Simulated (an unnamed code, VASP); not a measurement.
# How long does r²SCAN take for LaAlH6?

The system is a periodic cell of composition LaAlH6. A relaxation of the atoms at the r²SCAN level (32 atoms, 2×2×2 k mesh) finished in 6.2 s in the unnamed code, on 8 threads of an AMD EPYC 9R45 (Zen 5).

Starting cell: 32 atoms, space group P1, edges of 6.522, 6.522 and 9.202 Å, angles of 69.2°, 69.2° and 60°, 9.67 Å³ per atom. Relaxation of the atoms, run with the unnamed code. Settings: plane waves to 500 eV with PAW; a 2×2×2 k mesh; no spin polarisation. r²SCAN took 6.2 s on 8 threads of an AMD EPYC 9R45 (Zen 5). Result: gap 2.96 eV.

Starting cell: 32 atoms, space group P1, edges of 6.537, 6.537 and 9.212 Å, angles of 69.2°, 69.2° and 60°, 9.72 Å³ per atom. Relaxation of the atoms, computed with VASP 6.6.1. Settings: plane waves to 450 eV with PAW (Al, H, La); a 2×2×2 k mesh; no spin polarisation; PBE. Result: gap 2.47 eV.

A busy host probably lengthened the run of PBE.

The r²SCAN run was launched with `dft run input.yaml --threads 8 --pin off --max-ram 14336MiB --backend cpu --events-out ev --progress --plain --runs-dir out`.

Times are wall-clock times, each measured once on a shared host, where other jobs can slow it. The times of the unnamed code are those of a development build of December 2026. Gaps are read on the k mesh, which can miss the band edges. The results hold for the settings shown, and need not be converged.
